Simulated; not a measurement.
# The cost of calculations on Si15C15As

The system is a supercell of composition Si15C15As. A run at the HSE06 level (31 atoms, 1×1×1 shifted k mesh) needed 13 s, on 8 threads of an AMD EPYC 9R45 (Zen 5), building on an earlier run.

Cell: 31 atoms, edges of 6.188, 6.188 and 10.129 Å, angles of 90°, 90° and 120°, 10.83 Å³ per atom. Single points with forces, run with an electronic-structure code. Settings: a 1×1×1 shifted k mesh; spin-polarised; total moment held. Each run used 8 threads of an AMD EPYC 9R45 (Zen 5).
- LDA (plane waves to 420 eV with PAW (an earlier set)): 1.1 s; gap 0.37 eV, largest force 0.242 eV/Å, net moment 1.00 μB
- PBE (plane waves to 550 eV with PAW (an earlier set)): 1.6 s; gap 0.55 eV, largest force 0.012 eV/Å, net moment 1.00 μB
- r²SCAN (plane waves to 500 eV with PAW (an earlier set)): 3.0 s; gap 0.96 eV, largest force 0.338 eV/Å, net moment 1.00 μB
- HSE06 (plane waves to 420 eV with PAW (an earlier set); started from an earlier run; also populations, field gradients and analysis of states): 13 s; largest force 0.439 eV/Å

No ratio to PBE is drawn for r²SCAN or HSE06, since the runs differ in settings. At one k point in this cell, the results of HSE06 may be off.

The HSE06 run was launched with `dft run input.yaml --threads 8 --pin off --max-ram 18841MiB --backend cpu --events-out ev --progress --plain --runs-dir out`.

Times are wall-clock times, each measured once on a host shared with other jobs, which makes it rough. The program was a development build of December 2026, and later builds may differ in speed. With spin, its times can include a search for a lower state. Gaps lie between the cell's highest filled and lowest empty level on the k mesh. The 1×1×1 mesh is coarse, and a denser one would cost more. Results belong to these settings; their convergence is not shown here.
